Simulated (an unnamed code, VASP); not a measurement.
# Timings for Ga2GeO4: PBEsol and r²SCAN

The system is a crystal of composition Ga2GeO4. A relaxation of cell and atoms at the r²SCAN+rVV10 level (7 atoms, 8×8×8 k mesh) finished in 58 s in the unnamed code, on 4 threads of an Arm Neoverse V1.

Starting cell: 7 atoms, space group I-42m, edges of 6.073 Å, angles of 137.7°, 137.7° and 61.3°, 14.31 Å³ per atom. Relaxation of cell and atoms, computed with the unnamed code. Settings: plane waves to 500 eV with PAW; an 8×8×8 k mesh; no spin polarisation. r²SCAN+rVV10 took 58 s on 4 threads of an Arm Neoverse V1. Result: relaxed volume 14.18 Å³/atom, gap 1.93 eV.

The cell is the same as at the start above. Single point with forces, stress and fields on a grid, computed with VASP 6.6.1. Settings: plane waves to 600 eV with PAW (Ga_d, Ge_d, O); an 8×8×8 k mesh; no spin polarisation; PBEsol. Result: gap 1.47 eV, pressure 0.0 GPa, largest force 0.008 eV/Å.

The r²SCAN+rVV10 run was launched with `dft run input.yaml --threads 4 --pin off --max-ram 4608MiB --backend cpu --events-out ev --progress --plain --runs-dir out`.

Each time is the wall time of a single run on a host shared with other jobs, which makes it rough. The unnamed code was a development build of December 2026, and later builds may differ in speed. Gaps are read on the k mesh, which can miss the band edges. Results belong to these settings; their convergence is not shown here.
